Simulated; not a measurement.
# CH4CuSe: results and run times by method

CH4CuSe has 7 atoms, and is taken here with a charge of +1 and with spin multiplicity 1. A run at the CCSD(T)/def2-TZVP level (148 basis functions) finished in 69 s, on 2 threads of an Arm Neoverse V1.

Neighbour distances include: Cu–Se 2.41 Å, C–Se 1.96 Å, Cu–C 1.83 Å, Se–H 1.48 Å. Single points, computed with an electronic-structure code. Each run used 2 threads of an Arm Neoverse V1.

| Method | Basis | Energy (hartree) | Correlation energy (hartree) | HOMO–LUMO gap (eV) | Wall time | Notes |
| --- | --- | --- | --- | --- | --- | --- |
| PBE0 | def2-TZVPD (178 functions) | −4081.70387 | – | 4.90 | 7.5 s | also forces |
| CCSD(T) | def2-TZVP (148 functions) | −4079.76458 | −1.12592 | – | 69 s | 15 frozen orbitals |

No ratio is drawn from the two times, since the runs differ in settings.

Another geometry was used too. Neighbour distances include: Cu–Se 2.37 Å, C–Se 1.84 Å, Cu–C 1.87 Å, Se–H 1.46 Å. Single point, run with an electronic-structure code. Settings: def2-SVP (97 functions); no search from other starts. r²SCAN-D4 took 2.2 s on 2 threads of an Arm Neoverse V1. Result: energy −4081.66466 hartree.

The CCSD(T)/def2-TZVP run was launched with `dft run input.yaml --threads 2 --pin off --max-ram 4350MiB --events-out events.jsonl --progress --plain --runs-dir runs`.

Each time is the wall time of a single run on a shared host, where other jobs can slow it. The times of the program are those of a development build of December 2026. Unless noted, its times include a search for a lower state from other starts. The results hold for the settings shown, and need not be converged.
